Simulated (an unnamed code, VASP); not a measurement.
# I at 3 levels of theory: results, times and hardware

The system is a crystal of composition I. A run at the HSE06 level (4 atoms, 6×6×3 k mesh) took 2.7 min in the unnamed code, on 2 threads of an Intel Xeon at 2.6 GHz.

Starting cell: 4 atoms, space group Cmce, edges of 4.280, 4.280 and 9.801 Å, angles of 90°, 90° and 66.5°, 41.15 Å³ per atom. Relaxations of cell and atoms, run with VASP 6.6.1. Settings: no spin polarisation. Each one ran with 1 MPI rank on an AMD EPYC (Zen 5).

| Method | Basis | k mesh | Relaxed volume (Å³/atom) | Gap (eV) |
| --- | --- | --- | --- | --- |
| PBE | PAW (I), 500 eV | 9×9×4 | 51.16 | 1.03 |
| r²SCAN | PAW (I), 550 eV | 5×5×2 | 44.13 | 1.23 |

Another cell: 4 atoms, space group Cmce, edges of 4.346, 4.346 and 9.646 Å, angles of 90°, 90° and 60.5°, 39.66 Å³ per atom. Single points with forces and populations, run with the unnamed code. Settings: plane waves to 420 eV with PAW; a 6×6×3 k mesh; no spin polarisation. Hardware for each run: 2 threads of an Intel Xeon at 2.6 GHz.

| Method | Gap (eV) | Largest force (eV/Å) | Wall time |
| --- | --- | --- | --- |
| PBE | 0.89 | 0.029 | 4.9 s |
| HSE06 | 1.62 | 0.494 | 2.7 min |

On like hardware and at like settings, HSE06 took about 33 times as long as PBE. From PBE to HSE06 the gap goes from 0.89 to 1.62 eV.

The HSE06 run was launched with `dft run in.yaml --threads 2 --pin off --max-ram 4750MiB --runs-dir r --events-out ev --progress --plain`.

Each time is the wall time of a single run on a shared host, where other jobs can slow it. The times of the unnamed code are those of a development build of December 2026. Gaps are read on the k mesh, which can miss the band edges. The results hold for the settings shown, and need not be converged.
